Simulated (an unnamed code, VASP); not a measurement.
# ZnS: results and run times by method

The system is a crystal of composition ZnS. A run at the HSE06 level (2 atoms, 6×6×6 k mesh) finished in 50 min in VASP, with 1 MPI rank on an Intel Xeon Platinum 8259CL (Cascade Lake).

Cell: 2 atoms, space group Fm-3m, edges of 3.579 Å, angles of 60°, 16.21 Å³ per atom. Single points, run with VASP 6.6.1. Settings: plane waves to 520 eV with PAW (S, Zn); no spin polarisation. Each run used 1 MPI rank on an Intel Xeon Platinum 8259CL (Cascade Lake).

| Method | k mesh | Gap (eV) | Pressure (GPa) | Wall time |
| --- | --- | --- | --- | --- |
| LDA | 8×8×8 | none | −5.1 | 19 s |
| PBE | 8×8×8 | none | 2.4 | 17 s |
| r²SCAN | 8×8×8 | 0.14 | 0.2 | 1.8 min |
| HSE06 | 6×6×6 | 0.70 | 1.0 | 50 min |
| PBE0 | 6×6×6 | 1.37 | 0.8 | 38 min |

No ratio to PBE is drawn for r²SCAN, HSE06 or PBE0, since the runs differ in settings. r²SCAN gives a gap of 0.14 eV where PBE gives none. The times of r²SCAN, HSE06 and PBE0 include a first step with PBE, which took 18 s, 15 s and 9.9 s.

Starting cell: 2 atoms, space group Fm-3m, edges of 3.289 Å, angles of 60°, 12.58 Å³ per atom. Relaxations of cell and atoms, run with the unnamed code. Settings: a 16×16×16 k mesh; no spin polarisation.

| Method | Basis | Relaxed volume (Å³/atom) | Gap (eV) |
| --- | --- | --- | --- |
| LDA | PAW, 420 eV | 15.31 | none |
| r²SCAN | PAW, 500 eV | 16.21 | 0.13 |

Starting cell: 2 atoms, space group Fm-3m, edges of 3.579 Å, angles of 60°, 16.21 Å³ per atom. Relaxation of cell and atoms, run with VASP 6.6.1. Settings: plane waves to 600 eV with PAW (S, Zn); a 6×6×6 k mesh; no spin polarisation. HSE06 took 30 min with 4 MPI ranks on an Intel Xeon Platinum 8259CL (Cascade Lake). Result: relaxed volume 16.39 Å³/atom, gap 0.70 eV.

The time of HSE06 includes a first step with PBE, which took 6.2 s.

Each step of the HSE06 (single point) run was launched with `mpirun -np 1 vasp_std > vasp.out`.

Times are wall-clock times, each measured once on a shared host, where other jobs can slow it. Gaps are read on the k mesh, which can miss the band edges. The results hold for the settings shown, and need not be converged.
